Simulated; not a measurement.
# The cost of calculations on LiAs

LiAs has 2 atoms, and is taken here with a charge of +1 and with spin multiplicity 4, which need not be its ground state. A run at the full CI/cc-pVTZ level (73 basis functions) finished in 10 min, on 1 thread of an Arm Neoverse V1.

Neighbour distances: Li–As 2.75 Å. Single points, computed with an electronic-structure code. Each one ran with 1 thread of an Arm Neoverse V1.

| Method | Basis | Energy (hartree) | Correlation energy (hartree) | Wall time | Notes |
| --- | --- | --- | --- | --- | --- |
| LDA | cc-pVTZ (73 functions) | −2239.70336 | – | 1.1 s | unrestricted |
| PBE | cc-pVTZ (73 functions) | −2242.78658 | – | 2.1 s | unrestricted |
| r²SCAN | cc-pVTZ (73 functions) | −2243.13858 | – | 5.5 s | unrestricted |
| HF | cc-pVTZ (73 functions) | −2241.48849 | – | 0.87 s | unrestricted |
| B3LYP | cc-pVTZ (73 functions) | −2243.19454 | – | 2.9 s | unrestricted |
| PBE0 | cc-pVTZ (73 functions) | −2242.86092 | – | 2.2 s | unrestricted |
| ωB97M-V | cc-pVTZ (73 functions) | −2243.02283 | – | 9.5 s | unrestricted |
| B2PLYP | cc-pVTZ (73 functions) | −2242.72816 | – | 3.3 s | 15 frozen orbitals; unrestricted |
| MP2 | 6-31G (38 functions) | −2241.12193 | −0.01719 | 0.30 s | 15 frozen orbitals; restricted open-shell; density fitting |
| RPA@PBE | cc-pVTZ (73 functions) | −2241.62509 | −0.15086 | 2.6 s | 15 frozen orbitals; unrestricted |
| CCSD(T) | cc-pVTZ (73 functions) | −2241.57751 | −0.08900 | 1.5 s | 15 frozen orbitals; unrestricted |
| CCSDT(Q) | cc-pVTZ (73 functions) | −2241.57820 | −0.08969 | 20 s | 15 frozen orbitals; unrestricted |
| full CI | cc-pVTZ (73 functions) | −2241.57753 | – | 10 min | 15 frozen orbitals; restricted open-shell |

No ratio to PBE/cc-pVTZ is drawn for the higher levels, because of different settings or searches for a lower state. CCSDT(Q)/cc-pVTZ lies 0.69 millihartree below CCSD(T)/cc-pVTZ.

The full CI/cc-pVTZ run was launched with `dft run in.yaml --threads 1 --pin off --events-out ev --progress --plain --max-ram 2393MiB`.

Each time is the wall time of a single run on a shared host, where other jobs can slow it. The program was a development build of December 2026, and later builds may differ in speed. Unless noted, its times include a search for a lower state from other starts. Results belong to these settings; their convergence is not shown here.
